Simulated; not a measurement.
# C2H8GaNO2: results and run times by method

C2H8GaNO2 has 14 atoms, and is taken here with a charge of +1 and with spin multiplicity 2. A run at the B3LYP/cc-pVTZ level (305 basis functions) finished in 68 s, on 4 threads of an Arm Neoverse V1. Every run below took under five minutes.

Neighbour distances include: Ga–O 1.78 Å, Ga–N 1.81 Å, C–N 1.44 Å, O–H 0.96 Å. Single point with forces, computed with an electronic-structure code. Settings: cc-pVTZ (305 functions); unrestricted. B3LYP took 68 s on 4 threads of an Arm Neoverse V1. Result: energy −2211.04569 hartree.

Another geometry was used too. Neighbour distances include: Ga–O 1.76 to 1.77 Å, Ga–N 1.84 Å, C–N 1.39 to 1.42 Å, O–H 0.96 to 1.05 Å. The geometry need not be a minimum. Single point, run with an electronic-structure code. Settings: def2-SVP (142 functions); unrestricted. r²SCANh took 26 s on 4 threads of an Arm Neoverse V1. Result: energy −2210.17237 hartree.

The B3LYP/cc-pVTZ run was launched with `dft run in.yaml --threads 4 --pin off --events-out ev --progress --plain --max-ram 11315MiB`.

Each time is the wall time of a single run on a shared host, where other jobs can slow it. The program was a development build of December 2026, and later builds may differ in speed. Unless noted, its times include a search for a lower state from other starts. Results belong to these settings; their convergence is not shown here.
